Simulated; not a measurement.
# AlSnSiNH2 at 3 levels of theory: results, times and hardware

AlSnSiNH2 has 6 atoms, and is taken here as neutral and with spin multiplicity 1. A run at the CCSD(T)/def2-SVP level (86 basis functions) needed 24 s, on 1 thread of an AMD EPYC (Zen 3). Every run below took under a minute.

Neighbour distances include: Sn–Si 2.67 Å, Al–Sn 2.59 Å, Al–Si 2.86 Å, Si–N 1.76 Å. Single points, run with an electronic-structure code. Settings: core potential. Each run used 1 thread of an AMD EPYC (Zen 3).

| Method | Basis | Energy (hartree) | Correlation energy (hartree) | Wall time | Notes |
| --- | --- | --- | --- | --- | --- |
| MP2 | def2-TZVPP (193 functions) | −800.55213 | −0.69784 | 25 s | 15 frozen orbitals |
| CCSD(T) | def2-SVP (86 functions) | −800.05636 | −0.46130 | 24 s | 15 frozen orbitals |

No cost ratio is given, since the runs differ in settings.

Another geometry was used too. Neighbour distances include: Sn–Si 2.64 Å, Al–Sn 2.58 Å, Al–Si 2.83 Å, Si–N 1.75 Å. Single point, run with an electronic-structure code. Settings: def2-SVP (86 functions); no search from other starts; core potential. r²SCAN-D4 took 6.3 s on 1 thread of an AMD EPYC (Zen 3). Result: energy −801.97252 hartree, HOMO–LUMO gap 1.24 eV.

The CCSD(T)/def2-SVP run was launched with `dft run input.yaml --threads 1 --pin off --max-ram 2610MiB --events-out events.jsonl --progress --plain --runs-dir runs`.

Times are wall-clock times, each measured once on a host shared with other jobs, which makes it rough. The program was a development build of December 2026, and later builds may differ in speed. Unless noted, its times include a search for a lower state from other starts. The results hold for the settings shown, and need not be converged.
